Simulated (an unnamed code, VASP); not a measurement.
# The cost of calculations on SnO2

The system is a crystal of composition SnO2. A run at the HSE06 level (3 atoms, 6×6×4 k mesh) needed 4.7 min in the unnamed code, on 1 thread of an Arm Neoverse V2.

Cell: 3 atoms, space group P-3m1, edges of 3.228, 3.228 and 5.490 Å, angles of 90°, 90° and 120°, 16.51 Å³ per atom. Single points, run with the unnamed code. Settings: no spin polarisation. Each run used 1 thread of an Arm Neoverse V2.
- PBE (plane waves to 420 eV with PAW; 12×12×6 mesh; started from an earlier run; also bands on a path): 6.1 s; gap 2.30 eV
- r²SCAN (plane waves to 500 eV with PAW; 12×12×6 mesh; started from an earlier run; also analysis of states): 8.9 s; gap 2.81 eV
- HSE06 (plane waves to 420 eV with PAW; 6×6×4 mesh; also forces, stress, bands on a path, DOS and populations): 4.7 min; gap 3.85 eV, pressure −7.0 GPa, largest force 0.761 eV/Å

No ratio to PBE is drawn for r²SCAN or HSE06, since the runs differ in settings. The forces show that the atoms are well away from equilibrium.

Starting cell: 3 atoms, space group P-3m1, edges of 3.193, 3.193 and 4.782 Å, angles of 90°, 90° and 120°, 14.07 Å³ per atom. Relaxation of cell and atoms, computed with VASP 6.6.1. Settings: plane waves to 600 eV with PAW (O, Sn_d); a 12×12×6 k mesh; no spin polarisation; r²SCAN. Result: relaxed volume 13.78 Å³/atom, gap 2.63 eV.

The HSE06 run was launched with `dft run input.yaml --threads 1 --pin off --max-ram 2560MiB --backend cpu --events-out ev --progress --plain --runs-dir out`.

Each time is the wall time of a single run on a shared host, where other jobs can slow it. The unnamed code was a development build of December 2026, and later builds may differ in speed. Gaps are read on the k mesh, which can miss the band edges. Results belong to these settings; their convergence is not shown here.
